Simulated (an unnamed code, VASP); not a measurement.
The cost of calculations on Ga2H6Se3O12

The system is a periodic cell of composition Ga2H6Se3O12. A run at the r²SCAN level (46 atoms, 3×3×3 k mesh) took 1.8 min in the unnamed code, on 1 thread of an Intel Xeon 6975P-C (Granite Rapids).

Cell: 46 atoms, space group R3c, edges of 8.623 Å, angles of 66°, 11.13 Å³ per atom. Single points with forces, stress, populations and field gradients, computed with the unnamed code. Settings: a 3×3×3 k mesh; no spin polarisation. Each run used 1 thread of an Intel Xeon 6975P-C (Granite Rapids).

Method  Basis        Gap (eV)  Pressure (GPa)  Largest force (eV/Å)  Wall time  Notes
PBE     PAW, 420 eV  3.99      −0.5            0.281                 56 s
r²SCAN  PAW, 500 eV  4.61      −6.0            1.100                 1.8 min    also fields on a grid

No cost ratio is given, since the runs differ in settings.

The cell is the same as above. Single point with forces, stress and field gradients, computed with VASP 6.6.1. Settings: plane waves to 580 eV with PAW (Ga_d, H, O, Se); a 3×3×3 k mesh; no spin polarisation. r²SCAN result: gap 4.59 eV, pressure −5.5 GPa, largest force 0.864 eV/Å.

The forces show that the atoms are well away from equilibrium.

The r²SCAN (unnamed code) run was launched with:
    dft run input.yaml --threads 1 --pin off --max-ram 2560MiB --backend cpu --events-out ev --progress --plain --runs-dir out

Each time is the wall time of a single run on a shared host, where other jobs can slow it. The times of the unnamed code are those of a development build of December 2026. Gaps are read on the k mesh, which can miss the band edges. The results hold for the settings shown, and need not be converged.
